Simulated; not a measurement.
# The cost of calculations on C3H3BClNS

C3H3BClNS (SMILES Bc1cnc(Cl)s1) has 10 atoms, and is taken here as neutral and with spin multiplicity 1. A run at the CCSD(T)/def2-SVP level (121 basis functions) needed 17 s, on 2 threads of an Intel Xeon at 2.7 GHz.

Neighbour distances include: C–Cl 1.70 Å, C–S 1.72 to 1.74 Å, C–N 1.30 to 1.35 Å, C–C 1.39 Å. Single points, computed with an electronic-structure code. Hardware for each run: 2 threads of an Intel Xeon at 2.7 GHz.

| Method | Basis | Energy (hartree) | Correlation energy (hartree) | Wall time | Notes |
| --- | --- | --- | --- | --- | --- |
| MP2 | def2-TZVPP (281 functions) | −1052.70506 | −1.12484 | 14 s | 15 frozen orbitals |
| CCSD(T) | def2-SVP (121 functions) | −1052.03483 | −0.97549 | 17 s | 15 frozen orbitals |

No cost ratio is given, since the runs differ in settings.

Another geometry was used too. Neighbour distances include: C–Cl 1.69 Å, C–S 1.74 to 1.75 Å, C–N 1.29 to 1.34 Å, C–C 1.38 Å. Single point, computed with an electronic-structure code. Settings: def2-SVP (121 functions); no search from other starts. r²SCAN-D4 took 2.4 s on 2 threads of an Intel Xeon at 2.7 GHz. Result: energy −1053.51287 hartree, HOMO–LUMO gap 3.66 eV.

The CCSD(T)/def2-SVP run was launched with `dft run input.yaml --threads 2 --pin off --max-ram 5220MiB --events-out events.jsonl --progress --plain --runs-dir runs`.

Times are wall-clock times, each measured once on a host shared with other jobs, which makes it rough. The times of the program are those of a development build of December 2026. Unless noted, its times include a search for a lower state from other starts. Results belong to these settings; their convergence is not shown here.
